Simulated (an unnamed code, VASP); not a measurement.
# What PBE and r²SCAN cost for AuSi

The system is a crystal of composition AuSi. A run at the r²SCAN level (2 atoms, 15×15×15 k mesh) needed 6.5 min in VASP, with 1 MPI rank on an Intel Xeon 6975P-C (Granite Rapids).

Cell: 2 atoms, space group R-3m, edges of 4.087 Å, angles of 47.6°, 17.02 Å³ per atom. Single points with forces, stress and fields on a grid, computed with VASP 6.6.1. Settings: plane waves to 520 eV with PAW (Au, Si); a 15×15×15 k mesh; no spin polarisation. Each run used 1 MPI rank on an Intel Xeon 6975P-C (Granite Rapids).
- PBE: 77 s; no gap, pressure 2.3 GPa
- r²SCAN: 6.5 min; no gap, pressure 0.0 GPa

No ratio is drawn from the two times, because of possibly different loads on the hosts. The time of r²SCAN includes a first step with PBE, which took 83 s. A busy host probably lengthened the runs of PBE and r²SCAN.

Starting cell: 2 atoms, space group R-3m, edges of 4.781 Å, angles of 33.6°, 14.86 Å³ per atom. Relaxation of cell and atoms, computed with the unnamed code. Settings: plane waves to 500 eV with PAW; a 15×15×15 k mesh; no spin polarisation. r²SCAN result: relaxed volume 17.02 Å³/atom, no gap.

Each step of the r²SCAN (VASP) run was launched with `mpirun -np 1 vasp_std > vasp.out`.

Times are wall-clock times, each measured once on a host shared with other jobs, which makes it rough. Results belong to these settings; their convergence is not shown here.
